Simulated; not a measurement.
# What PBE and CCSDT(Q) cost for ScGe

ScGe has 2 atoms, and is taken here with a charge of +1 and with spin multiplicity 7, which need not be its ground state. A run at the CCSDT(Q)/def2-SVP level (63 basis functions) needed 59 s, on 1 thread of an Arm Neoverse V2.

Neighbour distances: Sc–Ge 2.56 Å. Single points, run with an electronic-structure code. Settings: def2-SVP (63 functions); unrestricted. Hardware for each run: 1 thread of an Arm Neoverse V2.

| Method | Energy (hartree) | Correlation energy (hartree) | Wall time | Notes |
| --- | --- | --- | --- | --- |
| PBE | −2836.20770 | – | 22 s |  |
| B97M-V | −2836.16495 | – | 1.7 min |  |
| r²SCAN | −2836.73679 | – | 71 s |  |
| HF | −2834.34360 | – | 4.7 s |  |
| B3LYP | −2836.80136 | – | 6.5 s |  |
| PBE0 | −2836.31262 | – | 6.0 s |  |
| ωB97M-V | −2836.59903 | – | 30 s |  |
| B2PLYP | −2836.10887 | – | 15 s | 23 frozen orbitals |
| RPA@PBE | −2834.42780 | −0.11064 | 26 s | 23 frozen orbitals |
| CCSD(T) | −2834.37745 | −0.03385 | 44 s | 23 frozen orbitals |
| CCSDT(Q) | −2834.37765 | −0.03405 | 59 s | 23 frozen orbitals |

No ratio to PBE is drawn for the higher levels, because of searches for a lower state. CCSDT(Q) lies 0.20 millihartree below CCSD(T).

The CCSDT(Q) run was launched with `dft run in.yaml --threads 1 --pin off --events-out ev --progress --plain --max-ram 2393MiB`.

Times are wall-clock times, each measured once on a host shared with other jobs, which makes it rough. The program was a development build of December 2026, and later builds may differ in speed. Unless noted, its times include a search for a lower state from other starts. The results hold for the settings shown, and need not be converged.
